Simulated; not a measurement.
# Ga2H3OCl at 2 levels of theory: results, times and hardware

Ga2H3OCl has 7 atoms, and is taken here as neutral and with spin multiplicity 1. A run at the r²SCAN-D4/def2-SVP level (111 basis functions) took 1.1 s, on 2 threads of an Intel Xeon 6975P-C (Granite Rapids). Every run below took under ten seconds.

Neighbour distances: Ga–Cl 2.45 to 2.50 Å, Ga–O 2.12 to 2.14 Å, O–H 0.96 Å. No bond of normal length joins Ga2HOCl, H and H, which come within 0.81 Å. Single points, run with an electronic-structure code. Each run used 2 threads of an Intel Xeon 6975P-C (Granite Rapids).

| Method | Basis | Energy (hartree) | HOMO–LUMO gap (eV) | Wall time | Notes |
| --- | --- | --- | --- | --- | --- |
| r²SCAN-D4 | def2-SVP (111 functions) | −4386.24784 | 3.70 | 1.1 s | no search from other starts |
| HF | STO-3G (53 functions) | −4331.88719 | – | 1.6 s |  |

No cost ratio is given, since the runs differ in settings.

The r²SCAN-D4/def2-SVP run was launched with `dft run input.yaml --threads 2 --pin off --max-ram 4350MiB --events-out events.jsonl --progress --plain --runs-dir runs`.

Each time is the wall time of a single run on a host shared with other jobs, which makes it rough. The times of the program are those of a development build of December 2026. Unless noted, its times include a search for a lower state from other starts. The results hold for the settings shown, and need not be converged.
